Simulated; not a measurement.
# SnSi46C48: results and run times by method

The system is a supercell of composition SnSi46C48 with a charge of +1 per cell. A run at the HSE06 level (95 atoms, 1×1×1 shifted k mesh) finished in 2.2 min, on one NVIDIA H100 GPU and 4 threads of an AMD EPYC 7R13 (Zen 3). Every run below took under five minutes.

Cell: 95 atoms, edges of 9.234, 10.663 and 10.076 Å, angles of 90°, 10.44 Å³ per atom. Single point with forces, populations, fields on a grid and analysis of states, computed with an electronic-structure code. Settings: plane waves to 420 eV with PAW; a 1×1×1 shifted k mesh; spin-polarised; symmetry off. HSE06 took 2.2 min on one NVIDIA H100 GPU and 4 threads of an AMD EPYC 7R13 (Zen 3). Result: largest force 0.409 eV/Å.

At one k point in this cell, the results of HSE06 may be off.

Starting cell: 95 atoms, edges of 9.234, 10.663 and 10.076 Å, angles of 90°, 10.44 Å³ per atom. Its atoms' positions may differ from those above. Relaxation of the atoms, run with an electronic-structure code. Further output: populations. Settings: plane waves to 420 eV with PAW; a 1×1×1 shifted k mesh; spin-polarised; symmetry off. PBEsol took 40 s on one NVIDIA H100 GPU and 4 threads of an AMD EPYC 7R13 (Zen 3). Result: gap 0.26 eV, net moment 1.00 μB.

The HSE06 run was launched with `dft run in.yaml --threads 4 --pin off --max-ram 42750MiB --runs-dir r --events-out ev --progress --plain --backend cuda --devices 0, --max-vram 37GiB`.

Each time is the wall time of a single run on a shared host, where other jobs can slow it. Other jobs may have used the GPU too. The program was a development build of December 2026, and later builds may differ in speed. With spin, its times can include a search for a lower state. Gaps lie between the cell's highest filled and lowest empty level on the k mesh. Some runs may not have reached the lowest state. Results belong to these settings; their convergence is not shown here.
